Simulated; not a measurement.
# Timings for InN2H4: PBE, B3LYP and more

InN2H4 has 7 atoms, and is taken here as neutral and with spin multiplicity 2. A run at the B3LYP/def2-TZVP level (136 basis functions) needed 6.6 s, on 1 thread of an Arm Neoverse V2. Every run below took under ten seconds.

Neighbour distances: In–N 2.04 to 2.11 Å, In–H 1.72 Å, N–H 1.02 to 1.04 Å. Single points, run with an electronic-structure code. Settings: def2-TZVP (136 functions); unrestricted; core potential. Each one ran with 1 thread of an Arm Neoverse V2.

| Method | Energy (hartree) | Wall time |
| --- | --- | --- |
| PBE | −301.88172 | 6.6 s |
| HF | −300.42845 | 6.6 s |
| B3LYP | −302.08787 | 6.6 s |

No ratio to PBE is drawn for B3LYP, because of searches for a lower state.

The B3LYP run was launched with `dft run job.yaml --threads 1 --pin off --max-ram 3480MiB --events-out events.jsonl --progress --plain --runs-dir runs`.

Each time is the wall time of a single run on a shared host, where other jobs can slow it. The times of the program are those of a development build of December 2026. Unless noted, its times include a search for a lower state from other starts. The results hold for the settings shown, and need not be converged.
